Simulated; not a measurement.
Timings for CH2Cl2FIn: r²SCAN, CCSD(T) and more

CH2Cl2FIn (SMILES [F][In]([Cl])[CH2]Cl) has 7 atoms, and is taken here as neutral and with spin multiplicity 1. A run at the CCSD(T)/def2-SVP level (100 basis functions) needed 12 s, on 1 thread of an Intel Xeon Platinum 8488C (Sapphire Rapids).

Neighbour distances include: In–Cl 2.33 Å, In–F 1.96 Å, In–C 2.16 Å, C–Cl 1.77 Å. Single points, run with an electronic-structure code. Settings: core potential. Hardware for each run: 1 thread of an Intel Xeon Platinum 8488C (Sapphire Rapids).

Method   Basis                       Energy (hartree)  Correlation energy (hartree)  HOMO–LUMO gap (eV)  Dipole (D)  Wall time  Notes
PBE0     def2-TZVPD (243 functions)  −1249.40950       –                             6.05                3.18        16 s       also forces
MP2      def2-TZVPP (224 functions)  −1247.92139       −1.07835                      –                   –           8.7 s      16 frozen orbitals
CCSD(T)  def2-SVP (100 functions)    −1247.07506       −0.73130                      –                   –           12 s       16 frozen orbitals

No ratio to PBE0/def2-TZVPD is drawn for MP2/def2-TZVPP or CCSD(T)/def2-SVP, since the runs differ in settings.

Another geometry was used too. Neighbour distances include: In–Cl 2.31 Å, In–F 2.00 Å, In–C 2.29 Å, C–Cl 1.73 Å. Single point, run with an electronic-structure code. Settings: def2-SVP (100 functions); no search from other starts; core potential. r²SCAN-D4 took 2.0 s on 1 thread of an Intel Xeon Platinum 8488C (Sapphire Rapids). Result: energy −1249.29475 hartree, HOMO–LUMO gap 3.83 eV.

The CCSD(T)/def2-SVP run was launched with:
    dft run input.yaml --threads 1 --pin off --max-ram 2610MiB --events-out events.jsonl --progress --plain --runs-dir runs

Each time is the wall time of a single run on a host shared with other jobs, which makes it rough. The program was a development build of December 2026, and later builds may differ in speed. Unless noted, its times include a search for a lower state from other starts. Results belong to these settings; their convergence is not shown here.
